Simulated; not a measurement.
What HF and r²SCAN cost for Al2SiH4ClF

Al2SiH4ClF (SMILES [F][Al-]12[SiH-][AlH3+]1[Cl+]2) has 9 atoms, and is taken here as neutral and with spin multiplicity 1. A run at the r²SCAN-D4/def2-SVP level (106 basis functions) needed 2.2 s, on 1 thread of an Intel Xeon 6975P-C (Granite Rapids).

Neighbour distances include: Al–Cl 2.16 to 2.22 Å, Al–Si 2.41 to 2.71 Å, Al–Al 2.79 Å, Al–F 1.67 Å. Single points, run with an electronic-structure code. Each run used 1 thread of an Intel Xeon 6975P-C (Granite Rapids).

Method     Basis                     Energy (hartree)  HOMO–LUMO gap (eV)  Wall time  Notes
r²SCAN-D4  def2-SVP (106 functions)  −1336.23909       2.38                2.2 s      no search from other starts
HF         STO-3G (45 functions)     −1318.59284       –                   0.28 s

No cost ratio is given, since the runs differ in settings.

The r²SCAN-D4/def2-SVP run was launched with:
    dft run input.yaml --threads 1 --pin off --max-ram 2610MiB --events-out events.jsonl --progress --plain --runs-dir runs

Each time is the wall time of a single run on a shared host, where other jobs can slow it. The program was a development build of December 2026, and later builds may differ in speed. Unless noted, its times include a search for a lower state from other starts. Results belong to these settings; their convergence is not shown here.
